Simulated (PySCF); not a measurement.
# The cost of calculations on C6H8F

C6H8F (SMILES C[c+]1cc1C(C)F) has 15 atoms, and is taken here with a charge of +1 and with spin multiplicity 1. An NMR calculation at the PBE0/pcSseg-1 level (159 basis functions) needed 16 s in PySCF, on 1 thread of an Arm Neoverse V2. Every run below took under a minute.

Neighbour distances: C–F 1.37 Å, C–C 1.38 to 1.53 Å, C–H 1.07 to 1.10 Å. NMR calculations with field gradients, run with PySCF 2.14.0 (with in-house routines). Settings: pcSseg-1 (159 functions); density fitting. Hardware for each run: 1 thread of an Arm Neoverse V2.

| Method | Mean C shielding (ppm) | Mean H shielding (ppm) | HOMO–LUMO gap (eV) | Wall time | Notes |
| --- | --- | --- | --- | --- | --- |
| HCTH407 | 72.4 | 27.32 | 4.83 | 27 s | also a triplet excitation |
| PBE0 | 72.1 | 27.37 | 7.52 | 16 s |  |

No cost ratio is given, since the runs differ in settings.

Each time is the wall time of a single run on a shared host, where other jobs can slow it. Results belong to these settings; their convergence is not shown here.
